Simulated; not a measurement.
# CH8Si2Te: results and run times by method

CH8Si2Te (SMILES C[SiH2][SiH2][TeH]) has 12 atoms, and is taken here as neutral and with spin multiplicity 1. A run at the CCSD(T)/def2-TZVPP level (277 basis functions) needed 3.0 min, on 4 threads of an Intel Xeon at 2.8 GHz. Every run below took under five minutes.

Neighbour distances include: Si–Te 2.51 Å, Si–Si 2.34 Å, Si–C 1.87 Å, Te–H 1.66 Å. Single points, run with an electronic-structure code. Settings: core potential. Hardware for each run: 4 threads of an Intel Xeon at 2.8 GHz.

| Method | Basis | Energy (hartree) | Correlation energy (hartree) | HOMO–LUMO gap (eV) | Dipole (D) | Wall time | Notes |
| --- | --- | --- | --- | --- | --- | --- | --- |
| LDA | def2-TZVPP (277 functions) | −886.84579 | – | 3.76 | – | 1.7 s |  |
| revPBE-D4 | def2-TZVPP (277 functions) | −889.92614 | – | 3.82 | – | 2.5 s |  |
| B97M-V | def2-TZVPP (277 functions) | −889.83119 | – | 4.20 | – | 10 s |  |
| r²SCAN-D4 | def2-TZVPP (277 functions) | −890.01335 | – | 4.24 | 1.13 | 5.5 s | also forces |
| HSE06-D4 | def2-TZVPP (277 functions) | −889.69130 | – | 4.83 | – | 4.8 s |  |
| PBE0-D4 | def2-TZVPP (277 functions) | −889.71009 | – | 5.58 | – | 3.9 s |  |
| r²SCAN0-D4 | def2-TZVPP (277 functions) | −889.97757 | – | 5.85 | – | 5.5 s |  |
| B2PLYP | def2-TZVPP (277 functions) | −889.51917 | – | – | – | 7.5 s | 15 frozen orbitals |
| MP2 | def2-QZVPP (519 functions) | −888.56762 | −1.09173 | – | – | 30 s | 15 frozen orbitals |
| RPA@PBE | def2-TZVPP (277 functions) | −888.81814 | −1.42076 | – | – | 6.5 s | 15 frozen orbitals |
| CCSD(T) | def2-TZVPP (277 functions) | −888.41809 | −0.96371 | – | – | 3.0 min | 15 frozen orbitals |

On like hardware and at like settings, B2PLYP/def2-TZVPP took about 4.5 times as long as LDA/def2-TZVPP, RPA@PBE/def2-TZVPP about 3.9 times and CCSD(T)/def2-TZVPP about 110 times. No ratio to LDA/def2-TZVPP is drawn for r²SCAN-D4/def2-TZVPP or MP2/def2-QZVPP, since the runs differ in settings.

The CCSD(T)/def2-TZVPP run was launched with `dft run in.yaml --threads 4 --pin off --events-out ev --progress --plain --max-ram 10444MiB`.

Times are wall-clock times, each measured once on a host shared with other jobs, which makes it rough. The program was a development build of December 2026, and later builds may differ in speed. Unless noted, its times include a search for a lower state from other starts. Results belong to these settings; their convergence is not shown here.
